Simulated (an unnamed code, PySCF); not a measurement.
# What PBE and CCSD(T) cost for C4H3N

C4H3N has 8 atoms, and is taken here as neutral and with spin multiplicity 1. A run at the CCSD(T)/def2-TZVPP level (197 basis functions) took 76 s in the unnamed code, on 2 threads of an Intel Xeon Platinum 8259CL (Cascade Lake).

Neighbour distances: C–N 1.15 Å, C–C 1.29 to 1.42 Å, C–H 1.09 Å. Single points, run with the unnamed code. Settings: def2-TZVPP (197 functions). Each run used 2 threads of an Intel Xeon Platinum 8259CL (Cascade Lake).

| Method | Energy (hartree) | Correlation energy (hartree) | HOMO–LUMO gap (eV) | Wall time | Notes |
| --- | --- | --- | --- | --- | --- |
| PBE-D4 | −208.71979 | – | – | 3.1 s |  |
| r²SCAN-D4 | −208.85285 | – | – | 4.2 s |  |
| B3LYP-D4 | −208.99198 | – | – | 3.0 s |  |
| PBE0-D4 | −208.72359 | – | 6.81 | 3.3 s |  |
| ωB97M-V | −208.90057 | – | – | 11 s |  |
| CCSD(T) | −208.52882 | −0.85698 | – | 76 s | 5 frozen orbitals |

On like hardware and at like settings, r²SCAN-D4 took about 1.3 times as long as PBE-D4, ωB97M-V about 3.4 times and CCSD(T) about 24 times.

Neighbour distances: C–N 1.15 Å, C–C 1.29 to 1.42 Å, C–H 1.09 Å. NMR calculations, computed with PySCF 2.14.0 (with in-house routines). Settings: pcSseg-2 (222 functions); density fitting. Hardware for each run: 1 thread of an Intel Xeon 6975P-C (Granite Rapids).

| Method | Mean C shielding (ppm) | Mean H shielding (ppm) | HOMO–LUMO gap (eV) |
| --- | --- | --- | --- |
| KT3 | 64.3 | 26.31 | 4.76 |
| B97-2 | 58.6 | 26.24 | 6.49 |

The CCSD(T)/def2-TZVPP run was launched with `dft run in.yaml --threads 2 --pin off --events-out ev --progress --plain --max-ram 4352MiB`.

Each time is the wall time of a single run on a shared host, where other jobs can slow it. The unnamed code was a development build of December 2026, and later builds may differ in speed. Unless noted, its times include a search for a lower state from other starts. Results belong to these settings; their convergence is not shown here.
